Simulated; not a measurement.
Timings for C2H4NO: PBE0 and B3LYP

C2H4NO (SMILES CC([NH-])=O) has 8 atoms, and is taken here with a charge of −1 and with spin multiplicity 1. A geometry optimisation at the B3LYP-D4/def2-SVP level (76 basis functions) took 16 s, on 1 thread of an Arm Neoverse V2. Every run below took under a minute.

Neighbour distances at the start include: C–O 1.26 Å, C–N 1.30 Å, C–C 1.55 Å, N–H 1.03 Å. Geometry optimisations, run with an electronic-structure code.

Method    Basis                    Energy (hartree)  Wall time  Hardware                   Notes
B3LYP-D4  def2-SVP (76 functions)  −208.46049        16 s       1 thread, Arm Neoverse V2
PBE0-D4   6-31G* (68 functions)    −208.36879        14 s       1 thread, Arm Neoverse V1  no search from other starts

No cost ratio is given, since the runs differ in hardware and settings.

The B3LYP-D4/def2-SVP run was launched with:
    dft run input.yaml --threads 1 --pin off --max-ram 2048MiB --backend cpu --events-out ev --progress --plain --runs-dir out

Each time is the wall time of a single run on a host shared with other jobs, which makes it rough. The program was a development build of December 2026, and later builds may differ in speed. Unless noted, its times include a search for a lower state from other starts. Results belong to these settings; their convergence is not shown here.
